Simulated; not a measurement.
# C3H3GaMg at 2 levels of theory: results, times and hardware

C3H3GaMg has 8 atoms, and is taken here as neutral and with spin multiplicity 1. A run at the r²SCAN-D4/def2-SVP level (107 basis functions) finished in 2.5 s, on 2 threads of an Arm Neoverse V1. Every run below took under ten seconds.

Neighbour distances include: Mg–Ga 2.82 Å, Ga–C 2.18 Å, Mg–C 2.17 Å, C–C 1.38 to 1.46 Å. Single points, computed with an electronic-structure code. Hardware for each run: 2 threads of an Arm Neoverse V1.

| Method | Basis | Energy (hartree) | Wall time | Notes |
| --- | --- | --- | --- | --- |
| r²SCAN-D4 | def2-SVP (107 functions) | −2240.35673 | 2.5 s | no search from other starts |
| HF | STO-3G (45 functions) | −2211.65552 | 1.1 s |  |

No ratio is drawn from the two times, since the runs differ in settings.

The r²SCAN-D4/def2-SVP run was launched with `dft run input.yaml --threads 2 --pin off --max-ram 4350MiB --events-out events.jsonl --progress --plain --runs-dir runs`.

Each time is the wall time of a single run on a shared host, where other jobs can slow it. The program was a development build of December 2026, and later builds may differ in speed. Unless noted, its times include a search for a lower state from other starts. The results hold for the settings shown, and need not be converged.
